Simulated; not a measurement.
C2H7GaOS at 3 levels of theory: results, times and hardware

C2H7GaOS (SMILES [CH3][Ga]([SH])[CH2]O) has 12 atoms, and is taken here as neutral and with spin multiplicity 1. A run at the CCSD(T)/def2-SVP level (127 basis functions) needed 9.6 s, on 2 threads of an Intel Xeon 6975P-C (Granite Rapids).

Neighbour distances include: Ga–S 2.23 Å, Ga–C 1.98 to 2.02 Å, C–O 1.43 Å, S–H 1.37 Å. Single points, run with an electronic-structure code. Each run used 2 threads of an Intel Xeon 6975P-C (Granite Rapids).

Method   Basis                       Energy (hartree)  Correlation energy (hartree)  Wall time  Notes
MP2      def2-TZVPP (281 functions)  −2476.55567       −1.00592                      6.0 s      17 frozen orbitals
CCSD(T)  def2-SVP (127 functions)    −2475.87391       −0.89173                      9.6 s      17 frozen orbitals

No cost ratio is given, since the runs differ in settings.

Another geometry was used too. Neighbour distances include: Ga–S 2.26 Å, Ga–C 2.05 to 2.08 Å, C–O 1.43 Å, S–H 1.33 Å. Single point, run with an electronic-structure code. Settings: def2-SVP (127 functions); no search from other starts. r²SCAN-D4 took 1.4 s on 2 threads of an Intel Xeon 6975P-C (Granite Rapids). Result: energy −2478.10435 hartree, HOMO–LUMO gap 4.22 eV.

The CCSD(T)/def2-SVP run was launched with:
    dft run input.yaml --threads 2 --pin off --max-ram 5220MiB --events-out events.jsonl --progress --plain --runs-dir runs

Each time is the wall time of a single run on a host shared with other jobs, which makes it rough. The times of the program are those of a development build of December 2026. Unless noted, its times include a search for a lower state from other starts. The results hold for the settings shown, and need not be converged.
